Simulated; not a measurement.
# The cost of calculations on CH5MoNO2S

CH5MoNO2S has 11 atoms, and is taken here as neutral and with spin multiplicity 3, which need not be its ground state. A run at the r²SCAN-D4/def2-SVP level (130 basis functions) took 9.0 s, on 2 threads of an Arm Neoverse V1.

Neighbour distances include: Mo–S 2.51 Å, Mo–O 1.92 Å, Mo–N 1.91 Å, N–S 1.69 Å. Single points, computed with an electronic-structure code. Settings: unrestricted. Hardware for each run: 2 threads of an Arm Neoverse V1.

| Method | Basis | Energy (hartree) | Wall time | Notes |
| --- | --- | --- | --- | --- |
| r²SCAN-D4 | def2-SVP (130 functions) | −712.07843 | 9.0 s | no search from other starts; core potential |
| HF | STO-3G (61 functions) | −4570.78206 | 4.8 s |  |

No ratio is drawn from the two times, since the runs differ in settings. ⟨S²⟩ of the unrestricted determinant reaches 2.24, against 2.00 for a pure spin state.

The r²SCAN-D4/def2-SVP run was launched with `dft run input.yaml --threads 2 --pin off --max-ram 6090MiB --events-out events.jsonl --progress --plain --runs-dir runs`.

Times are wall-clock times, each measured once on a host shared with other jobs, which makes it rough. The program was a development build of December 2026, and later builds may differ in speed. Unless noted, its times include a search for a lower state from other starts. The results hold for the settings shown, and need not be converged.
